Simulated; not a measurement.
# Timings for C36H26O12S8: PBE, PBE0 and more

C36H26O12S8 has 82 atoms, and is taken here with a charge of +1 and with spin multiplicity 2. A run at the PBE0-D4/def2-TZVP level (1940 basis functions) needed 40 s, on one NVIDIA H100 GPU and 11 threads of an AMD EPYC 7R13 (Zen 3).

Neighbour distances include: C–S 1.75 to 1.76 Å, C–O 1.36 to 1.43 Å, C–C 1.39 to 1.52 Å, S–H 1.37 Å. Single points, computed with an electronic-structure code. Settings: def2-TZVP (1940 functions); unrestricted; no search from other starts; density fitting. Each one ran with one NVIDIA H100 GPU and 11 threads of an AMD EPYC 7R13 (Zen 3).

| Method | Energy (hartree) | Wall time | Notes |
| --- | --- | --- | --- |
| PBE-D4 | −5472.52098 | 21 s | started from an earlier run |
| PBE0-D4 | −5472.79145 | 40 s |  |
| r²SCAN0-D4 | −5474.61577 | 55 s | started from an earlier run |

No ratio to PBE-D4 is drawn for PBE0-D4 or r²SCAN0-D4, because of different settings or a start from an earlier run.

The PBE0-D4 run was launched with `dft run in.yaml --threads 11 --pin off --events-out ev --progress --plain --max-ram 174080MiB --backend cuda --devices 0, --max-vram 75GiB`.

Times are wall-clock times, each measured once on a host shared with other jobs, which makes it rough. The program was a development build of December 2026, and later builds may differ in speed. The results hold for the settings shown, and need not be converged.
